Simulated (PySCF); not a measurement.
# C5H7FO at 2 levels of theory: results, times and hardware

C5H7FO (SMILES COC1=CC(F)C1) has 14 atoms, and is taken here as neutral and with spin multiplicity 1. An NMR calculation at the PBE0/pcSseg-1 level (154 basis functions) took 17 s in PySCF, on 1 thread of an Arm Neoverse V2. Every run below took under a minute.

Neighbour distances: C–F 1.38 Å, C–O 1.34 to 1.41 Å, C–C 1.34 to 1.55 Å, C–H 1.07 to 1.09 Å. NMR calculations, computed with PySCF 2.14.0 (with in-house routines). Settings: density fitting. Hardware for each run: 1 thread of an Arm Neoverse V2.

| Method | Basis | Mean C shielding (ppm) | Mean H shielding (ppm) | HOMO–LUMO gap (eV) | Wall time | Notes |
| --- | --- | --- | --- | --- | --- | --- |
| KT2 | 6-31G (77 functions) | 116.0 | 28.89 | 5.50 | 10 s |  |
| PBE0 | pcSseg-1 (154 functions) | 95.3 | 27.77 | 7.63 | 17 s | also field gradients |

No ratio is drawn from the two times, since the runs differ in settings.

Each time is the wall time of a single run on a shared host, where other jobs can slow it. The results hold for the settings shown, and need not be converged.
